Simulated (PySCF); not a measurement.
# How long does PBE0 take for C7H9NO?

C7H9NO (SMILES C=CC(=C)C(=C)C(N)=O) has 18 atoms, and is taken here as neutral and with spin multiplicity 1. An NMR calculation at the PBE0/pcSseg-1 level (198 basis functions) took 32 s in PySCF, on 1 thread of an Intel Xeon Platinum 8488C (Sapphire Rapids). Every run below took under five minutes.

Neighbour distances include: C–O 1.21 Å, C–N 1.36 Å, C–C 1.33 to 1.50 Å, N–H 1.00 to 1.01 Å. NMR calculations, run with PySCF 2.14.0 (with in-house routines). Settings: pcSseg-1 (198 functions); density fitting.
- HCTH407: 69 s on 1 thread of an Intel Xeon Platinum 8259CL (Cascade Lake); mean C shielding 47.2 ppm, mean H shielding 26.15 ppm, HOMO–LUMO gap 3.64 eV
- PBE0 (also field gradients and fields on a grid): 32 s on 1 thread of an Intel Xeon Platinum 8488C (Sapphire Rapids); mean C shielding 43.7 ppm, mean H shielding 26.05 ppm, HOMO–LUMO gap 5.51 eV

No ratio is drawn from the two times, since the runs differ in hardware and settings.

Times are wall-clock times, each measured once on a shared host, where other jobs can slow it. The results hold for the settings shown, and need not be converged.
